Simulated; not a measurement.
# What PBE and CCSD(T) cost for CHS

CHS has 3 atoms, and is taken here as neutral and with spin multiplicity 4, which need not be its ground state. A run at the CCSD(T)/def2-QZVPP level (157 basis functions) needed 12 s, on 4 threads of an Arm Neoverse V1. Every run below took under a minute.

Neighbour distances: C–S 1.64 Å, S–H 1.37 Å. Single points, computed with an electronic-structure code.

| Method | Basis | Energy (hartree) | Correlation energy (hartree) | Wall time | Hardware | Notes |
| --- | --- | --- | --- | --- | --- | --- |
| LDA | 6-31G (24 functions) | −434.82079 | – | 0.27 s | 1 thread, AMD EPYC 7R13 (Zen 3) | unrestricted |
| PBE | 6-31G (24 functions) | −436.35360 | – | 0.40 s | 1 thread, AMD EPYC 7R13 (Zen 3) | unrestricted |
| r²SCAN | 6-31G (24 functions) | −436.53916 | – | 0.91 s | 1 thread, AMD EPYC 7R13 (Zen 3) | unrestricted |
| HF | 6-31G (24 functions) | −435.72490 | – | 0.15 s | 1 thread, AMD EPYC 7R13 (Zen 3) | unrestricted |
| B3LYP | 6-31G (24 functions) | −436.59124 | – | 0.49 s | 1 thread, AMD EPYC 7R13 (Zen 3) | unrestricted |
| PBE0 | 6-31G (24 functions) | −436.39268 | – | 0.42 s | 1 thread, AMD EPYC 7R13 (Zen 3) | unrestricted |
| ωB97M-V | 6-31G (24 functions) | −436.53084 | – | 1.9 s | 1 thread, AMD EPYC 7R13 (Zen 3) | unrestricted |
| B2PLYP | 6-31G (24 functions) | −436.35610 | – | 0.48 s | 1 thread, AMD EPYC 7R13 (Zen 3) | 6 frozen orbitals; unrestricted |
| RPA@PBE | 6-31G (24 functions) | −435.87930 | −0.17489 | 0.46 s | 1 thread, AMD EPYC 7R13 (Zen 3) | 6 frozen orbitals; unrestricted |
| CCSD(T) | 6-31G (24 functions) | −435.82750 | −0.10259 | 0.54 s | 1 thread, AMD EPYC 7R13 (Zen 3) | 6 frozen orbitals; unrestricted |
| CCSD(T) | def2-QZVPP (157 functions) | −436.15879 | −0.31186 | 12 s | 4 threads, Arm Neoverse V1 | 6 frozen orbitals; unrestricted |
| CCSDT(Q) | 6-31G (24 functions) | −435.82805 | −0.10313 | 2.9 s | 1 thread, AMD EPYC 7R13 (Zen 3) | 6 frozen orbitals; unrestricted |
| CCSDTQ | 6-31G (24 functions) | −435.82805 | −0.10314 | 17 s | 1 × NVIDIA H100 + 2 threads, AMD EPYC 7R13 (Zen 3) | 6 frozen orbitals; unrestricted |
| full CI | 6-31G (24 functions) | −435.82802 | – | 10 s | 1 × NVIDIA H100 + 2 threads, AMD EPYC 7R13 (Zen 3) | 6 frozen orbitals; restricted open-shell |

No ratio to PBE/6-31G is drawn for the higher levels, because of different hardware or settings or searches for a lower state. CCSDTQ/6-31G lies 0.55 millihartree below CCSD(T)/6-31G.

The CCSD(T)/def2-QZVPP run was launched with `dft run in.yaml --threads 4 --pin off --events-out ev --progress --plain --max-ram 9574MiB`.

Each time is the wall time of a single run on a host shared with other jobs, which makes it rough. Other jobs may have used the GPU too. The program was a development build of December 2026, and later builds may differ in speed. Unless noted, its times include a search for a lower state from other starts. Results belong to these settings; their convergence is not shown here.
